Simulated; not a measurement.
# How long does r²SCAN take for CH6AlClSi2?

CH6AlClSi2 has 11 atoms, and is taken here as neutral and with spin multiplicity 1. A run at the r²SCAN-D4/def2-SVP level (116 basis functions) needed 3.3 s, on 2 threads of an Arm Neoverse V1. Every run below took under ten seconds.

Neighbour distances include: Al–Cl 2.13 Å, Al–Si 2.58 to 2.63 Å, Si–C 1.92 to 1.94 Å, Si–H 1.50 Å. Single points, run with an electronic-structure code. Hardware for each run: 2 threads of an Arm Neoverse V1.

| Method | Basis | Energy (hartree) | Wall time | Notes |
| --- | --- | --- | --- | --- |
| r²SCAN-D4 | def2-SVP (116 functions) | −1322.68479 | 3.3 s | no search from other starts |
| HF | STO-3G (47 functions) | −1305.62885 | 0.28 s |  |

No ratio is drawn from the two times, since the runs differ in settings.

The r²SCAN-D4/def2-SVP run was launched with `dft run input.yaml --threads 2 --pin off --max-ram 4350MiB --events-out events.jsonl --progress --plain --runs-dir runs`.

Each time is the wall time of a single run on a host shared with other jobs, which makes it rough. The times of the program are those of a development build of December 2026. Unless noted, its times include a search for a lower state from other starts. The results hold for the settings shown, and need not be converged.
